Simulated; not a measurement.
# BeVCo2 at 2 levels of theory: results, times and hardware

The system is a crystal of composition BeVCo2. A relaxation of cell and atoms at the r²SCAN level (4 atoms, 14×14×14 k mesh) finished in 3.3 min, on 1 thread of an Arm Neoverse V2.

Starting cell: 4 atoms, space group Fm-3m, edges of 3.889 Å, angles of 60°, 10.40 Å³ per atom. Relaxations of cell and atoms, run with an electronic-structure code. Further output: populations. Settings: a 14×14×14 k mesh; spin-polarised.
- PBE (plane waves to 420 eV with PAW): 67 s on 1 thread of an Arm Neoverse V1; relaxed volume 10.40 Å³/atom, no gap, net moment 0.99 μB
- r²SCAN (plane waves to 500 eV with PAW): 3.3 min on 1 thread of an Arm Neoverse V2; relaxed volume 10.21 Å³/atom, no gap, net moment 1.00 μB

No ratio is drawn from the two times, since the runs differ in hardware and settings.

The r²SCAN run was launched with `dft run input.yaml --threads 1 --pin off --max-ram 2560MiB --backend cpu --events-out ev --progress --plain --runs-dir out`.

Each time is the wall time of a single run on a host shared with other jobs, which makes it rough. The program was a development build of December 2026, and later builds may differ in speed. With spin, its times can include a search for a lower state. Some runs may not have reached the lowest state. Results belong to these settings; their convergence is not shown here.
